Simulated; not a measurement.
How long does CCSD(T) take for C2H5BClN?

C2H5BClN (SMILES BN=C(C)Cl) has 10 atoms, and is taken here as neutral and with spin multiplicity 1. A run at the CCSD(T)/def2-TZVPP level (236 basis functions) finished in 72 s, on 4 threads of an Arm Neoverse V2. Every run below took under five minutes.

Neighbour distances include: C–Cl 1.77 Å, C–N 1.23 Å, B–N 1.36 Å, C–C 1.49 Å. Single points, computed with an electronic-structure code. Each one ran with 4 threads of an Arm Neoverse V2.

Method     Basis                       Energy (hartree)  Correlation energy (hartree)  HOMO–LUMO gap (eV)  Dipole (D)  Wall time  Notes
LDA        def2-TZVPP (236 functions)  −616.15485        –                             5.10                –           0.90 s
BLYP-D4    def2-TZVPP (236 functions)  −619.05923        –                             5.23                –           1.4 s
B97M-V     def2-TZVPP (236 functions)  −618.99342        –                             5.81                –           6.0 s
r²SCAN-D4  def2-TZVPP (236 functions)  −618.98390        –                             5.66                2.23        3.2 s      also forces
BHLYP-D4   def2-TZVPP (236 functions)  −619.02051        –                             9.71                –           1.9 s
HSE06-D4   def2-TZVPP (236 functions)  −618.74795        –                             6.70                –           2.0 s
PBE0-D4    def2-TZVPP (236 functions)  −618.76527        –                             7.48                –           1.9 s
PBE-QIDH   def2-TZVPP (236 functions)  −618.64702        –                             –                   –           3.5 s      9 frozen orbitals
MP2        def2-QZVPP (448 functions)  −618.26407        −0.88327                      –                   –           13 s       9 frozen orbitals
RPA@PBE    def2-TZVPP (236 functions)  −618.66272        −1.35819                      –                   –           3.3 s      9 frozen orbitals
CCSD(T)    def2-TZVPP (236 functions)  −618.26569        −0.90487                      –                   –           72 s       9 frozen orbitals

With matching settings and hardware, PBE-QIDH/def2-TZVPP took about 2.5 times as long as BLYP-D4/def2-TZVPP, RPA@PBE/def2-TZVPP about 2.4 times and CCSD(T)/def2-TZVPP about 51 times. No ratio to BLYP-D4/def2-TZVPP is drawn for r²SCAN-D4/def2-TZVPP or MP2/def2-QZVPP, since the runs differ in settings.

The CCSD(T)/def2-TZVPP run was launched with:
    dft run in.yaml --threads 4 --pin off --events-out ev --progress --plain --max-ram 10444MiB

Each time is the wall time of a single run on a host shared with other jobs, which makes it rough. The program was a development build of December 2026, and later builds may differ in speed. Unless noted, its times include a search for a lower state from other starts. The results hold for the settings shown, and need not be converged.
